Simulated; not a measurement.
# The cost of calculations on Sn4O5

Sn4O5 has 9 atoms, and is taken here with a charge of +1 and with spin multiplicity 2. A run at the B2PLYP/def2-SVP level (174 basis functions) took 28 s, on 4 threads of an AMD EPYC 7B13 (Zen 3), building on an earlier run. Every run below took under a minute.

Neighbour distances: Sn–Sn 3.28 to 3.43 Å, Sn–O 2.14 to 2.35 Å, O–O 1.49 Å. Single points, run with an electronic-structure code. Settings: def2-SVP (174 functions); unrestricted; no search from other starts; core potential. Each run used 4 threads of an AMD EPYC 7B13 (Zen 3).
- PBE-D4 (started from an earlier run): 17 s; energy −1232.60439 hartree
- PBE0-D4: 22 s; energy −1232.56238 hartree
- B2PLYP (21 frozen orbitals; started from an earlier run): 28 s; energy −1231.53253 hartree

No ratio to PBE-D4 is drawn for PBE0-D4 or B2PLYP, because of different settings or a start from an earlier run.

The B2PLYP run was launched with `dft run in.yaml --threads 4 --pin off --events-out ev --progress --plain --max-ram 4787MiB`.

Each time is the wall time of a single run on a host shared with other jobs, which makes it rough. The program was a development build of December 2026, and later builds may differ in speed. Results belong to these settings; their convergence is not shown here.
